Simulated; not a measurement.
# C3H6Cl2 at 9 levels of theory: results, times and hardware

C3H6Cl2 has 11 atoms, and is taken here with a charge of +1 and with spin multiplicity 2. A run at the CCSD(T)/def2-SVP level (108 basis functions) took 9.2 min, on 1 thread of an Arm Neoverse V1. Every run below took under ten minutes.

Neighbour distances: C–Cl 1.78 Å, C–C 1.51 to 1.52 Å, C–H 1.09 Å. Single points, computed with an electronic-structure code. Settings: def2-SVP (108 functions); unrestricted. Each one ran with 1 thread of an Arm Neoverse V1.

| Method | Energy (hartree) | Correlation energy (hartree) | Wall time | Notes |
| --- | --- | --- | --- | --- |
| BLYP | −1037.49721 | – | 56 s |  |
| PBE | −1037.03834 | – | 53 s |  |
| r²SCAN | −1037.43923 | – | 2.7 min |  |
| HF | −1035.33160 | – | 44 s |  |
| B3LYP | −1037.59532 | – | 85 s |  |
| BHLYP | −1037.47230 | – | 53 s |  |
| PBE0 | −1037.11928 | – | 68 s |  |
| MP2 | −1036.00739 | −0.67579 | 72 s | 13 frozen orbitals |
| CCSD(T) | −1036.09989 | −0.76829 | 9.2 min | 13 frozen orbitals |

No ratio to PBE is drawn for the higher levels, because of different settings or searches for a lower state. MP2 gives 88 % of the correlation energy of CCSD(T). The T1 diagnostic reaches 0.078, so coupled cluster is less dependable here than usual.

The CCSD(T) run was launched with `dft run input.yaml --threads 1 --pin off --max-ram 2610MiB --events-out events.jsonl --progress --plain --runs-dir runs`.

Each time is the wall time of a single run on a host shared with other jobs, which makes it rough. The times of the program are those of a development build of December 2026. Unless noted, its times include a search for a lower state from other starts. The results hold for the settings shown, and need not be converged.
